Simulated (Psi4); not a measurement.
# Timings for C2H5P: ωB97M-V, CCSD and more

C2H5P (SMILES C=CP) has 8 atoms, and is taken here as neutral and with spin multiplicity 3, which need not be its ground state. A run at the CCSD/aug-cc-pVDZ level (118 basis functions) needed 2.7 min in Psi4, on 1 thread of an Intel Xeon Platinum 8375C (Ice Lake). Every run below took under five minutes.

Neighbour distances: C–P 1.82 Å, C–C 1.32 Å, P–H 1.39 to 1.40 Å, C–H 1.08 Å. Single points, run with Psi4 1.11. Settings: aug-cc-pVDZ (118 functions); unrestricted.

| Method | Energy (hartree) | Correlation energy (hartree) | Dipole (D) | Wall time | Hardware | Notes |
| --- | --- | --- | --- | --- | --- | --- |
| ωB97M-V | −420.30607 | – | 0.45 | 3.7 min | 1 thread, Intel Xeon 6975P-C (Granite Rapids) |  |
| DSD-PBEP86 | −419.89683 | – | – | 42 s | 1 thread, Intel Xeon 6975P-C (Granite Rapids) | 7 frozen orbitals; density fitting for correlation |
| MP3 | −419.64412 | −0.41182 | – | 37 s | 1 thread, Intel Xeon 6975P-C (Granite Rapids) | 7 frozen orbitals |
| CCSD | −419.65384 | −0.42154 | – | 2.7 min | 1 thread, Intel Xeon Platinum 8375C (Ice Lake) | 7 frozen orbitals |

No ratio to ωB97M-V is drawn for DSD-PBEP86, MP3 or CCSD, since the runs differ in hardware or settings.

The CCSD run was launched with `python job.py`.

Times are wall-clock times, each measured once on a host shared with other jobs, which makes it rough. Results belong to these settings; their convergence is not shown here.
